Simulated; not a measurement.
# How long does CCSD(T) take for CH2AlBClF?

CH2AlBClF has 7 atoms, and is taken here as neutral and with spin multiplicity 1. A run at the CCSD(T)/def2-TZVPP level (205 basis functions) needed 97 s, on 2 threads of an Arm Neoverse V1. Every run below took under five minutes.

Neighbour distances include: Al–Cl 2.09 Å, Al–C 2.00 Å, Al–B 2.43 Å, C–F 1.32 Å. Single points, computed with an electronic-structure code. Each one ran with 2 threads of an Arm Neoverse V1.

| Method | Basis | Energy (hartree) | Correlation energy (hartree) | HOMO–LUMO gap (eV) | Dipole (D) | Wall time | Notes |
| --- | --- | --- | --- | --- | --- | --- | --- |
| LDA | def2-TZVPP (205 functions) | −862.89063 | – | 3.19 | – | 1.6 s |  |
| BLYP-D4 | def2-TZVPP (205 functions) | −866.68623 | – | 3.28 | – | 3.1 s |  |
| B97M-V | def2-TZVPP (205 functions) | −866.50642 | – | 3.86 | – | 12 s |  |
| r²SCAN-D4 | def2-TZVPP (205 functions) | −866.56729 | – | 3.75 | 1.84 | 7.0 s | also forces |
| BHLYP-D4 | def2-TZVPP (205 functions) | −866.63874 | – | 7.36 | – | 4.4 s |  |
| HSE06-D4 | def2-TZVPP (205 functions) | −866.24041 | – | 4.56 | – | 4.7 s |  |
| PBE0-D4 | def2-TZVPP (205 functions) | −866.26211 | – | 5.34 | – | 4.4 s |  |
| PBE-QIDH | def2-TZVPP (205 functions) | −866.05914 | – | – | – | 8.0 s | 13 frozen orbitals |
| MP2 | def2-QZVPP (371 functions) | −865.49395 | −0.82476 | – | – | 23 s | 13 frozen orbitals |
| RPA@PBE | def2-TZVPP (205 functions) | −865.82162 | −1.23952 | – | – | 6.5 s | 13 frozen orbitals |
| CCSD(T) | def2-TZVPP (205 functions) | −865.47171 | −0.82942 | – | – | 97 s | 13 frozen orbitals |

At the same numerical settings on the same kind of machine, PBE-QIDH/def2-TZVPP took about 5.0 times as long as LDA/def2-TZVPP, RPA@PBE/def2-TZVPP about 4.1 times and CCSD(T)/def2-TZVPP about 60 times. No ratio to LDA/def2-TZVPP is drawn for r²SCAN-D4/def2-TZVPP or MP2/def2-QZVPP, since the runs differ in settings.

The CCSD(T)/def2-TZVPP run was launched with `dft run in.yaml --threads 2 --pin off --events-out ev --progress --plain --max-ram 4352MiB`.

Each time is the wall time of a single run on a host shared with other jobs, which makes it rough. The times of the program are those of a development build of December 2026. Unless noted, its times include a search for a lower state from other starts. Results belong to these settings; their convergence is not shown here.
